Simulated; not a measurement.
What PBE0 and CCSD(T) cost for CFLiSn

CFLiSn has 4 atoms, and is taken here as neutral and with spin multiplicity 1. A run at the CCSD(T)/def2-TZVPP level (131 basis functions) finished in 53 s, on 1 thread of an AMD EPYC (Zen 3).

Neighbour distances include: Sn–C 1.94 Å, Li–Sn 3.03 Å, C–F 1.38 Å, Li–F 1.94 Å. Single points, run with an electronic-structure code. Settings: core potential. Each one ran with 1 thread of an AMD EPYC (Zen 3).

Method   Basis                       Energy (hartree)  Correlation energy (hartree)  HOMO–LUMO gap (eV)  Dipole (D)  Wall time  Notes
PBE0     def2-TZVPD (150 functions)  −359.59859        –                             3.54                5.62        5.7 s      also forces
CCSD(T)  def2-TZVPP (131 functions)  −358.86772        −0.80695                      –                   –           53 s       6 frozen orbitals

No ratio is drawn from the two times, since the runs differ in settings.

The CCSD(T)/def2-TZVPP run was launched with:
    dft run input.yaml --threads 1 --pin off --max-ram 2610MiB --events-out events.jsonl --progress --plain --runs-dir runs

Times are wall-clock times, each measured once on a shared host, where other jobs can slow it. The times of the program are those of a development build of December 2026. Unless noted, its times include a search for a lower state from other starts. The results hold for the settings shown, and need not be converged.
